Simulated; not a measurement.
# CH3Cl2Pb at 2 levels of theory: results, times and hardware

CH3Cl2Pb (SMILES [CH3][Pb-]([Cl])[Cl]) has 7 atoms, and is taken here with a charge of −1 and with spin multiplicity 3, which need not be its ground state. A run at the PBE0/def2-TZVPD level (212 basis functions) finished in 5.1 s, on 8 threads of an Intel Xeon 6975P-C (Granite Rapids).

Neighbour distances: Pb–Cl 2.65 Å, Pb–C 2.34 Å, C–H 1.10 Å. Single point, run with an electronic-structure code. Settings: def2-TZVPD (212 functions); unrestricted; core potential. PBE0 took 5.1 s on 8 threads of an Intel Xeon 6975P-C (Granite Rapids). Result: energy −1152.93518 hartree.

Another geometry was used too. Neighbour distances: Pb–Cl 2.74 Å, Pb–C 2.59 Å, C–H 1.08 Å. Single point, run with an electronic-structure code. Settings: def2-SVPD (130 functions); unrestricted; no search from other starts; core potential. r²SCAN-D4 took 1.9 s on 4 threads of an Intel Xeon Platinum 8375C (Ice Lake). Result: energy −1152.99400 hartree.

The highest filled level lies above zero in at least one run, where the extra charge is then held only by the finite basis.

The PBE0/def2-TZVPD run was launched with `dft run input.yaml --threads 8 --pin off --max-ram 13920MiB --events-out events.jsonl --progress --plain --runs-dir runs`.

Times are wall-clock times, each measured once on a host shared with other jobs, which makes it rough. The program was a development build of December 2026, and later builds may differ in speed. Unless noted, its times include a search for a lower state from other starts. Results belong to these settings; their convergence is not shown here.
